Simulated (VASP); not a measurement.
# What PBEsol and r²SCAN cost for LiMg3

The system is a crystal of composition LiMg3. A run at the r²SCAN level (8 atoms, 9×9×9 k mesh) took 13 min in VASP, with 1 MPI rank on an Intel Xeon (Emerald Rapids).

Starting cell: 8 atoms, space group P6_3/mmc, edges of 6.271, 6.271 and 5.065 Å, angles of 90°, 90° and 120°, 21.56 Å³ per atom. Relaxation of cell and atoms, run with VASP 6.6.1. Settings: plane waves to 600 eV with PAW (Li_sv, Mg); a 4×4×5 k mesh; no spin polarisation. PBEsol took 68 s with 1 MPI rank on an Intel Xeon Platinum 8488C (Sapphire Rapids). Result: relaxed volume 21.51 Å³/atom, no gap.

Another cell: 8 atoms, space group P6_3/mmc, edges of 6.298, 6.298 and 5.047 Å, angles of 90°, 90° and 120°, 21.67 Å³ per atom. Single point with forces and stress, computed with VASP 6.6.1. Settings: plane waves to 830 eV with PAW (Li_sv, Mg); a 9×9×9 k mesh; no spin polarisation. r²SCAN took 13 min with 1 MPI rank on an Intel Xeon (Emerald Rapids). Result: no gap, pressure −0.2 GPa, largest force 0.029 eV/Å.

The time of r²SCAN includes a first step with PBE, which took 3.3 min.

Each step of the r²SCAN run was launched with `mpirun -np 1 vasp_std > vasp.out`.

Each time is the wall time of a single run on a host shared with other jobs, which makes it rough. The results hold for the settings shown, and need not be converged.
